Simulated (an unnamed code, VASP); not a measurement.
# Sc5Al15: results and run times by method

The system is a slab of composition Sc5Al15. A relaxation of the atoms at the r²SCAN+rVV10 level (20 atoms, 12×12×1 k mesh) took 3.8 min in the unnamed code, on 4 threads of an Intel Xeon Platinum 8259CL (Cascade Lake).

Starting cell: 20 atoms, edges of 5.769, 5.769 and 23.421 Å, angles of 90°, 90° and 120°. Relaxation of the atoms, computed with the unnamed code. Further output: fields on a grid. Settings: plane waves to 500 eV with PAW (an earlier set); a 12×12×1 k mesh; no spin polarisation. r²SCAN+rVV10 took 3.8 min on 4 threads of an Intel Xeon Platinum 8259CL (Cascade Lake). Result: no gap.

Another structure of this composition, at the start: 20 atoms, edges of 5.757, 5.757 and 23.402 Å, angles of 90°, 90° and 120°. Relaxation of the atoms, computed with VASP 6.6.1. Settings: plane waves to 450 eV with PAW (Al, Sc_sv); a 6×6×1 k mesh; no spin polarisation; PBEsol. Result: no gap.

The r²SCAN+rVV10 run was launched with `dft run input.yaml --threads 4 --pin off --max-ram 10240MiB --backend cpu --events-out ev --progress --plain --runs-dir out`.

Each time is the wall time of a single run on a shared host, where other jobs can slow it. The times of the unnamed code are those of a development build of December 2026. The results hold for the settings shown, and need not be converged.
